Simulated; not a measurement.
# How long does r²SCAN take for C3LiTe?

C3LiTe (SMILES [Li][C]#C[C]=[Te]) has 5 atoms, and is taken here as neutral and with spin multiplicity 2. A run at the r²SCAN-D4/def2-SVP level (77 basis functions) needed 6.0 s, on 1 thread of an Intel Xeon Platinum 8488C (Sapphire Rapids). Every run below took under ten seconds.

Neighbour distances: C–Te 1.92 Å, C–C 1.26 to 1.30 Å, Li–C 1.84 Å. Single points, run with an electronic-structure code. Settings: unrestricted. Hardware for each run: 1 thread of an Intel Xeon Platinum 8488C (Sapphire Rapids).
- r²SCAN-D4 (def2-SVP, 77 functions; no search from other starts; core potential): 6.0 s; energy −389.67062 hartree
- HF (STO-3G, 47 functions): 6.3 s; energy −6666.55841 hartree

No cost ratio is given, since the runs differ in settings. ⟨S²⟩ of the unrestricted determinant reaches 1.92, against 0.75 for a pure spin state.

The r²SCAN-D4/def2-SVP run was launched with `dft run input.yaml --threads 1 --pin off --max-ram 2610MiB --events-out events.jsonl --progress --plain --runs-dir runs`.

Times are wall-clock times, each measured once on a host shared with other jobs, which makes it rough. The program was a development build of December 2026, and later builds may differ in speed. Unless noted, its times include a search for a lower state from other starts. The results hold for the settings shown, and need not be converged.
